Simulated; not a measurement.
# Timings for C3H5Al: PBE, CCSD(T) and more

C3H5Al has 9 atoms, and is taken here with a charge of +1 and with spin multiplicity 2. A run at the CCSD(T)/def2-QZVPP level (391 basis functions) finished in 57 s, on one NVIDIA H100 GPU and 2 threads of an AMD EPYC 7R13 (Zen 3). Every run below took under a minute.

Neighbour distances: Al–C 1.91 to 1.94 Å, C–C 1.21 Å, Al–H 1.58 Å, C–H 1.07 to 1.10 Å. Single points, computed with an electronic-structure code. Settings: unrestricted.

| Method | Basis | Energy (hartree) | Correlation energy (hartree) | Wall time | Hardware | Notes |
| --- | --- | --- | --- | --- | --- | --- |
| PBE-D4 | def2-TZVPP (205 functions) | −359.10180 | – | 8.5 s | 2 threads, AMD EPYC 7R13 (Zen 3) |  |
| r²SCAN-D4 | def2-TZVPP (205 functions) | −359.29608 | – | 14 s | 2 threads, AMD EPYC 7R13 (Zen 3) |  |
| B3LYP-D4 | def2-TZVPP (205 functions) | −359.43163 | – | 7.5 s | 2 threads, AMD EPYC 7R13 (Zen 3) |  |
| PBE0-D4 | def2-TZVPP (205 functions) | −359.12594 | – | 7.0 s | 2 threads, AMD EPYC 7R13 (Zen 3) |  |
| ωB97M-V | def2-TZVPP (205 functions) | −359.30291 | – | 35 s | 2 threads, AMD EPYC 7R13 (Zen 3) |  |
| B2PLYP | def2-TZVPP (205 functions) | −359.15880 | – | 28 s | 2 threads, AMD EPYC 7R13 (Zen 3) | 8 frozen orbitals |
| CCSD(T) | def2-TZVPP (205 functions) | −358.67166 | −0.56670 | 7.0 s | 1 × NVIDIA H100 + 2 threads, AMD EPYC 7R13 (Zen 3) | 8 frozen orbitals |
| CCSD(T) | def2-QZVPP (391 functions) | −358.71293 | −0.59557 | 57 s | 1 × NVIDIA H100 + 2 threads, AMD EPYC 7R13 (Zen 3) | 8 frozen orbitals |

No ratio to PBE-D4/def2-TZVPP is drawn for the higher levels, because of different hardware or settings or searches for a lower state. The T1 diagnostic reaches 0.069, so coupled cluster is less dependable here than usual.

The CCSD(T)/def2-QZVPP run was launched with `dft run in.yaml --threads 2 --pin off --events-out ev --progress --plain --max-ram 20480MiB --backend cuda --devices 0, --max-vram 18GiB`.

Each time is the wall time of a single run on a shared host, where other jobs can slow it. Other jobs may have used the GPU too. The times of the program are those of a development build of December 2026. Unless noted, its times include a search for a lower state from other starts. Results belong to these settings; their convergence is not shown here.
